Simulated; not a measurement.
# What PBE and MP2 cost for CH2I2

CH2I2 has 5 atoms, and is taken here as neutral and with spin multiplicity 1. A geometry optimisation at the MP2/def2-TZVPP level (159 basis functions) needed 35 s, on 4 threads of an Intel Xeon Platinum 8488C (Sapphire Rapids). Every run below took under a minute.

Neighbour distances at the start: I–I 3.41 Å, C–I 2.12 Å, C–H 1.09 Å. Geometry optimisations, run with an electronic-structure code. Settings: core potential. Each one ran with 4 threads of an Intel Xeon Platinum 8488C (Sapphire Rapids).

| Method | Basis | Energy (hartree) | Correlation energy (hartree) | Dipole (D) | Wall time | Notes |
| --- | --- | --- | --- | --- | --- | --- |
| LDA | def2-TZVPP (159 functions) | −633.53056 | – | 1.14 | 4.7 s |  |
| PBE | def2-TZVPP (159 functions) | −634.65675 | – | 1.12 | 7.2 s |  |
| r²SCAN | def2-TZVPP (159 functions) | −634.94031 | – | 1.21 | 12 s |  |
| HF | def2-SVP (76 functions) | −632.28786 | – | 1.26 | 4.4 s |  |
| B3LYP | def2-TZVPP (159 functions) | −634.92606 | – | 1.15 | 9.6 s |  |
| PBE0 | def2-TZVPP (159 functions) | −634.71142 | – | 1.17 | 11 s |  |
| ωB97X-V | def2-TZVPP (159 functions) | −634.69717 | – | 1.18 | 22 s |  |
| MP2 | def2-TZVPP (159 functions) | −633.52989 | −1.17368 | – | 35 s | 9 frozen orbitals |

No ratio to PBE/def2-TZVPP is drawn for the higher levels, because of possibly different numbers of steps.

The MP2/def2-TZVPP run was launched with `dft run input.yaml --threads 4 --pin off --max-ram 14336MiB --backend cpu --events-out ev --progress --plain --runs-dir out`.

Times are wall-clock times, each measured once on a shared host, where other jobs can slow it. The times of the program are those of a development build of December 2026. Unless noted, its times include a search for a lower state from other starts. The results hold for the settings shown, and need not be converged.
